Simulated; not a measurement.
# Timings for C2HAlLi: r²SCAN, CCSD(T) and more

C2HAlLi (SMILES [Li-]1[C+]2[CH][Al]12) has 5 atoms, and is taken here as neutral and with spin multiplicity 2. A run at the CCSD(T)/def2-TZVP level (119 basis functions) took 18 s, on 2 threads of an Arm Neoverse V1.

Neighbour distances include: Al–C 2.15 to 2.22 Å, Li–Al 2.79 Å, C–C 1.26 Å, Li–C 1.93 Å. Single points, computed with an electronic-structure code. Settings: unrestricted. Each one ran with 2 threads of an Arm Neoverse V1.
- PBE0 (def2-TZVPD, 143 functions; also forces): 4.5 s; energy −326.47879 hartree, dipole 4.40 D
- CCSD(T) (def2-TZVP, 119 functions; 7 frozen orbitals): 18 s; energy −326.07776 hartree, correlation energy −0.44199 hartree

No ratio is drawn from the two times, since the runs differ in settings.

Another geometry was used too. Neighbour distances include: Al–C 2.09 to 2.17 Å, Li–Al 2.51 Å, C–C 1.27 Å, Li–C 2.07 Å. Single point, computed with an electronic-structure code. Settings: def2-SVP (60 functions); unrestricted; no search from other starts. r²SCAN-D4 took 1.9 s on 2 threads of an Arm Neoverse V1. Result: energy −326.44928 hartree.

The CCSD(T)/def2-TZVP run was launched with `dft run input.yaml --threads 2 --pin off --max-ram 4350MiB --events-out events.jsonl --progress --plain --runs-dir runs`.

Times are wall-clock times, each measured once on a host shared with other jobs, which makes it rough. The program was a development build of December 2026, and later builds may differ in speed. Unless noted, its times include a search for a lower state from other starts. Results belong to these settings; their convergence is not shown here.
